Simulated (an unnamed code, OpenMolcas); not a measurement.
# CH4AlN at 15 levels of theory: results, times and hardware

CH4AlN (SMILES C=[N][AlH2]) has 7 atoms, and is taken here as neutral and with spin multiplicity 1. A run at the CCSD(T)/def2-TZVPP level (160 basis functions) needed 14 s in the unnamed code, on 2 threads of an Arm Neoverse V1.

Neighbour distances: Al–N 1.75 Å, C–N 1.24 Å, Al–H 1.58 Å, C–H 1.10 Å. Single points, computed with the unnamed code.

| Method | Basis | Energy (hartree) | Correlation energy (hartree) | HOMO–LUMO gap (eV) | Wall time | Hardware | Notes |
| --- | --- | --- | --- | --- | --- | --- | --- |
| BLYP-D4 | def2-TZVPP (160 functions) | −337.70127 | – | 3.50 | 1.4 s | 2 threads, Arm Neoverse V1 |  |
| revPBE-D4 | def2-TZVPP (160 functions) | −337.65015 | – | 3.50 | 1.4 s | 2 threads, Arm Neoverse V1 |  |
| B97M-V | def2-TZVPP (160 functions) | −337.65886 | – | 4.13 | 6.0 s | 2 threads, Arm Neoverse V1 |  |
| r²SCAN-D4 | def2-TZVPP (160 functions) | −337.63417 | – | – | 2.7 s | 2 threads, Arm Neoverse V2 |  |
| HSE06-D4 | def2-TZVPP (160 functions) | −337.47673 | – | 5.07 | 1.9 s | 2 threads, Arm Neoverse V1 |  |
| PBE0-D4 | def2-TZVPP (160 functions) | −337.48837 | – | 5.86 | 1.7 s | 2 threads, Arm Neoverse V1 |  |
| r²SCANh-D4 | def2-TZVPP (160 functions) | −337.62636 | – | 4.81 | 3.1 s | 2 threads, Arm Neoverse V1 |  |
| B2PLYP | def2-TZVPP (160 functions) | −337.52426 | – | – | 2.7 s | 2 threads, Arm Neoverse V1 | 7 frozen orbitals |
| MP2 | def2-QZVPP (304 functions) | −337.08112 | −0.47146 | – | 8.5 s | 2 threads, Arm Neoverse V1 | 7 frozen orbitals |
| RPA@PBE | def2-TZVPP (160 functions) | −337.31981 | −0.75945 | – | 3.7 s | 2 threads, Arm Neoverse V1 | 7 frozen orbitals |
| CCSD(T) | def2-TZVPP (160 functions) | −337.08714 | −0.48919 | – | 14 s | 2 threads, Arm Neoverse V1 | 7 frozen orbitals |

On like hardware and at like settings, B2PLYP/def2-TZVPP took about 2.0 times as long as BLYP-D4/def2-TZVPP, RPA@PBE/def2-TZVPP about 2.7 times and CCSD(T)/def2-TZVPP about 10 times. No ratio to BLYP-D4/def2-TZVPP is drawn for r²SCAN-D4/def2-TZVPP or MP2/def2-QZVPP, since the runs differ in hardware or settings.

Another geometry was used too. Neighbour distances: Al–N 1.77 Å, C–N 1.25 Å, Al–H 1.54 Å, C–H 1.09 Å. Single points, computed with OpenMolcas 26.06. Hardware for each run: 1 thread of an Arm Neoverse V1.

| Method | Basis | Energy (hartree) | Correlation energy (hartree) | HOMO–LUMO gap (eV) | Dipole (D) | Notes |
| --- | --- | --- | --- | --- | --- | --- |
| BLYP | 6-31G** (66 functions) | −337.59749 | – | 1.84 | 1.18 | also forces |
| TPSS | STO-3G (23 functions) | −333.55752 | – | 2.24 | 0.56 | also forces |
| HF | def2-SVP (66 functions) | −336.38863 | – | 10.66 | 1.64 | also forces |
| PBE0 | def2-SVP (66 functions) | −337.27322 | – | 4.14 | 1.37 | also forces |
| MP2 | aug-cc-pVDZ (109 functions) | −336.91663 | −0.37412 | – | – | 7 frozen orbitals |

The CCSD(T)/def2-TZVPP run was launched with `dft run in.yaml --threads 2 --pin off --events-out ev --progress --plain --max-ram 4352MiB`.

Each time is the wall time of a single run on a host shared with other jobs, which makes it rough. The unnamed code was a development build of December 2026, and later builds may differ in speed. Unless noted, its times include a search for a lower state from other starts. Results belong to these settings; their convergence is not shown here.
